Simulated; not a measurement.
Timings for GaSi126: r²SCAN and HSE06

The system is a supercell of composition GaSi126 with a charge of −1 per cell. A run at the HSE06 level (127 atoms, 1×1×1 shifted k mesh) finished in 65 s, on one NVIDIA H100 GPU and 4 threads of an AMD EPYC 7R13 (Zen 3). Every run below took under five minutes.

Cell: 127 atoms, edges of 15.471 Å, angles of 60°, 20.62 Å³ per atom. Single points with forces, run with an electronic-structure code. Settings: a 1×1×1 shifted k mesh; no spin polarisation. Each run used one NVIDIA H100 GPU and 4 threads of an AMD EPYC 7R13 (Zen 3).

Method  Basis                         Gap (eV)  Largest force (eV/Å)  Wall time
r²SCAN  PAW (an earlier set), 500 eV  none      0.107                 9.2 s
HSE06   PAW (an earlier set), 420 eV  0.18      0.121                 65 s

No cost ratio is given, since the runs differ in settings.

Times are wall-clock times, each measured once on a shared host, where other jobs can slow it. Other jobs may have used the GPU too. The times of the program are those of a development build of December 2026. Gaps lie between the cell's highest filled and lowest empty level on the k mesh. The 1×1×1 mesh is coarse, and a denser one would cost more. The results hold for the settings shown, and need not be converged.
